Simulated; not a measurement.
How long does CCSD(T) take for Be2N2H4Cl2?

Be2N2H4Cl2 has 10 atoms, and is taken here as neutral and with spin multiplicity 1. A run at the CCSD(T)/def2-TZVP level (198 basis functions) finished in 1.8 min, on 4 threads of an Intel Xeon at 2.5 GHz, building on an earlier run.

Neighbour distances: Be–Cl 1.87 Å, Be–N 1.71 Å, Be–Be 2.28 Å, N–H 1.03 Å. Single points, run with an electronic-structure code. Settings: no search from other starts. Hardware for each run: 4 threads of an Intel Xeon at 2.5 GHz.

Method        Basis                      Energy (hartree)  Correlation energy (hartree)  HOMO–LUMO gap (eV)  Wall time  Notes
LDA           def2-TZVP (198 functions)  −1057.88206       –                             5.31                3.4 s      started from an earlier run
PBE-D4        def2-TZVP (198 functions)  −1061.61214       –                             5.31                4.4 s      started from an earlier run
r²SCAN-D4     def2-TZVP (198 functions)  −1062.04769       –                             6.22                7.0 s      started from an earlier run
HF            6-31G (70 functions)       −1059.71948       –                             14.31               2.0 s
BHLYP-D4      def2-TZVP (198 functions)  −1062.12961       –                             9.06                8.5 s      started from an earlier run
CAM-B3LYP-D4  def2-TZVP (198 functions)  −1062.15007       –                             9.32                10 s       started from an earlier run
ωB97X-V       def2-TZVP (198 functions)  −1062.00828       –                             11.25               16 s       started from an earlier run
PBE-QIDH      def2-TZVP (198 functions)  −1061.52717       –                             –                   12 s       12 frozen orbitals; started from an earlier run
RPA@PBE       def2-TZVP (198 functions)  −1061.37858       −1.53955                      –                   12 s       12 frozen orbitals; started from an earlier run
CCSD(T)       def2-TZVP (198 functions)  −1060.92293       −1.03483                      –                   1.8 min    12 frozen orbitals; started from an earlier run

No ratio to PBE-D4/def2-TZVP is drawn for the higher levels, because of a start from an earlier run.

The CCSD(T)/def2-TZVP run was launched with:
    dft run in.yaml --threads 4 --pin off --events-out ev --progress --plain --max-ram 3916MiB

Times are wall-clock times, each measured once on a host shared with other jobs, which makes it rough. The program was a development build of December 2026, and later builds may differ in speed. Results belong to these settings; their convergence is not shown here.
